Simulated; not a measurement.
# The cost of calculations on Ga3As4

Ga3As4 has 7 atoms, and is taken here with a charge of −1 and with spin multiplicity 1. A run at the PBE0-D4/def2-TZVP level (336 basis functions) took 47 s, on 4 threads of an Intel Xeon at 2.5 GHz.

Neighbour distances: As–As 2.42 to 2.43 Å, Ga–As 2.71 to 2.85 Å, Ga–Ga 3.00 Å. Single points, computed with an electronic-structure code. Settings: def2-TZVP (336 functions); no search from other starts. Each run used 4 threads of an Intel Xeon at 2.5 GHz.

| Method | Energy (hartree) | HOMO–LUMO gap (eV) | Wall time | Notes |
| --- | --- | --- | --- | --- |
| PBE-D4 | −14716.17338 | 0.21 | 16 s | started from an earlier run |
| r²SCAN-D4 | −14718.27532 | 0.26 | 32 s | started from an earlier run |
| PBE0-D4 | −14716.51534 | 1.36 | 47 s |  |

No ratio to PBE-D4 is drawn for r²SCAN-D4 or PBE0-D4, because of different settings or a start from an earlier run. The highest filled level lies above zero in at least one run, where the extra charge is then held only by the finite basis.

The PBE0-D4 run was launched with `dft run in.yaml --threads 4 --pin off --events-out ev --progress --plain --max-ram 6963MiB`.

Each time is the wall time of a single run on a shared host, where other jobs can slow it. The program was a development build of December 2026, and later builds may differ in speed. Results belong to these settings; their convergence is not shown here.
